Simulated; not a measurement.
# The cost of calculations on Al32O47Cl

The system is a supercell of composition Al32O47Cl with a charge of +1 per cell. A run at the HSE06 level (80 atoms, 1×1×1 k mesh) needed 10 s, on one NVIDIA H100 GPU and 4 threads of an AMD EPYC 7R13 (Zen 3), building on an earlier run. Every run below took under a minute.

Cell: 80 atoms, edges of 10.361 Å, angles of 55.3°, 8.76 Å³ per atom. Single points with forces, computed with an electronic-structure code. Settings: no spin polarisation. Each one ran with one NVIDIA H100 GPU and 4 threads of an AMD EPYC 7R13 (Zen 3).

| Method | Basis | k mesh | Gap (eV) | Largest force (eV/Å) | Wall time | Notes |
| --- | --- | --- | --- | --- | --- | --- |
| PBE | PAW (an earlier set), 420 eV | 2×2×2 shifted | 6.21 | 0.048 | 12 s | started from an earlier run; also populations and analysis of states |
| r²SCAN | PAW (an earlier set), 500 eV | 1×1×1 | 6.76 | 0.157 | 5.6 s |  |
| HSE06 | PAW (an earlier set), 420 eV | 1×1×1 | 7.73 | 0.183 | 10 s | started from an earlier run; also populations and analysis of states |

No ratio to PBE is drawn for r²SCAN or HSE06, since the runs differ in settings.

Times are wall-clock times, each measured once on a shared host, where other jobs can slow it. Other jobs may have used the GPU too. The program was a development build of December 2026, and later builds may differ in speed. Gaps lie between the cell's highest filled and lowest empty level on the k mesh. The 1×1×1 mesh is coarse, and a denser one would cost more. The results hold for the settings shown, and need not be converged.
